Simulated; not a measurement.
# The cost of calculations on C2H3ClSi

C2H3ClSi has 7 atoms, and is taken here as neutral and with spin multiplicity 1. A run at the CCSD(T)/def2-TZVPP level (188 basis functions) needed 32 s, on 2 threads of an AMD EPYC 7B13 (Zen 3). Every run below took under a minute.

Neighbour distances include: C–Cl 1.71 Å, Si–C 1.87 Å, C–C 1.34 Å, Si–H 1.53 Å. Single points, run with an electronic-structure code. Settings: def2-TZVPP (188 functions). Each run used 2 threads of an AMD EPYC 7B13 (Zen 3).

| Method | Energy (hartree) | Correlation energy (hartree) | HOMO–LUMO gap (eV) | Wall time | Notes |
| --- | --- | --- | --- | --- | --- |
| PBE-D4 | −827.24333 | – | – | 1.7 s |  |
| r²SCAN-D4 | −827.56827 | – | – | 3.2 s |  |
| B3LYP-D4 | −827.72583 | – | – | 2.3 s |  |
| PBE0-D4 | −827.30997 | – | 3.71 | 2.7 s |  |
| ωB97M-V | −827.59962 | – | – | 6.5 s |  |
| CCSD(T) | −826.56654 | −0.68438 | – | 32 s | 12 frozen orbitals |

On like hardware and at like settings, r²SCAN-D4 took about 1.8 times as long as PBE-D4, ωB97M-V about 3.8 times and CCSD(T) about 19 times.

The CCSD(T) run was launched with `dft run in.yaml --threads 2 --pin off --events-out ev --progress --plain --max-ram 4352MiB`.

Each time is the wall time of a single run on a host shared with other jobs, which makes it rough. The program was a development build of December 2026, and later builds may differ in speed. Unless noted, its times include a search for a lower state from other starts. The results hold for the settings shown, and need not be converged.
